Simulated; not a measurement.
# Timings for CH7GaN2O: LDA, CCSD(T) and more

CH7GaN2O (SMILES N[CH2][Ga]([NH2])[OH]) has 12 atoms, and is taken here as neutral and with spin multiplicity 1. A run at the CCSD(T)/def2-TZVPP level (270 basis functions) took 3.0 min, on 4 threads of an Intel Xeon Platinum 8559C (Emerald Rapids).

Neighbour distances include: Ga–O 1.80 Å, Ga–N 1.82 Å, Ga–C 1.98 Å, C–N 1.46 Å. Single points, computed with an electronic-structure code. Each one ran with 4 threads of an Intel Xeon Platinum 8559C (Emerald Rapids).

| Method | Basis | Energy (hartree) | Correlation energy (hartree) | HOMO–LUMO gap (eV) | Dipole (D) | Wall time | Notes |
| --- | --- | --- | --- | --- | --- | --- | --- |
| LDA | def2-TZVPP (270 functions) | −2147.19460 | – | 4.08 | – | 1.5 s |  |
| revPBE-D4 | def2-TZVPP (270 functions) | −2151.85651 | – | 4.15 | – | 1.9 s |  |
| B97M-V | def2-TZVPP (270 functions) | −2151.62951 | – | 4.56 | – | 6.5 s |  |
| r²SCAN-D4 | def2-TZVPP (270 functions) | −2151.91484 | – | 4.82 | 2.28 | 4.0 s | also forces |
| CAM-B3LYP-D4 | def2-TZVPP (270 functions) | −2152.07839 | – | 8.45 | – | 4.0 s |  |
| HSE06-D4 | def2-TZVPP (270 functions) | −2151.52956 | – | 5.50 | – | 3.6 s |  |
| PBE0-D4 | def2-TZVPP (270 functions) | −2151.54204 | – | 6.27 | – | 3.4 s |  |
| PBE-QIDH | def2-TZVPP (270 functions) | −2151.17107 | – | – | – | 6.0 s | 13 frozen orbitals |
| MP2 | def2-QZVPP (527 functions) | −2150.53543 | −1.39119 | – | – | 26 s | 13 frozen orbitals |
| RPA@PBE | def2-TZVPP (270 functions) | −2150.70781 | −1.68861 | – | – | 7.0 s | 13 frozen orbitals |
| CCSD(T) | def2-TZVPP (270 functions) | −2150.23628 | −1.14378 | – | – | 3.0 min | 13 frozen orbitals |

On like hardware and at like settings, PBE-QIDH/def2-TZVPP took about 4.1 times as long as LDA/def2-TZVPP, RPA@PBE/def2-TZVPP about 4.8 times and CCSD(T)/def2-TZVPP about 120 times. No ratio to LDA/def2-TZVPP is drawn for r²SCAN-D4/def2-TZVPP or MP2/def2-QZVPP, since the runs differ in settings.

The CCSD(T)/def2-TZVPP run was launched with `dft run in.yaml --threads 4 --pin off --events-out ev --progress --plain --max-ram 10444MiB`.

Each time is the wall time of a single run on a shared host, where other jobs can slow it. The times of the program are those of a development build of December 2026. Unless noted, its times include a search for a lower state from other starts. The results hold for the settings shown, and need not be converged.
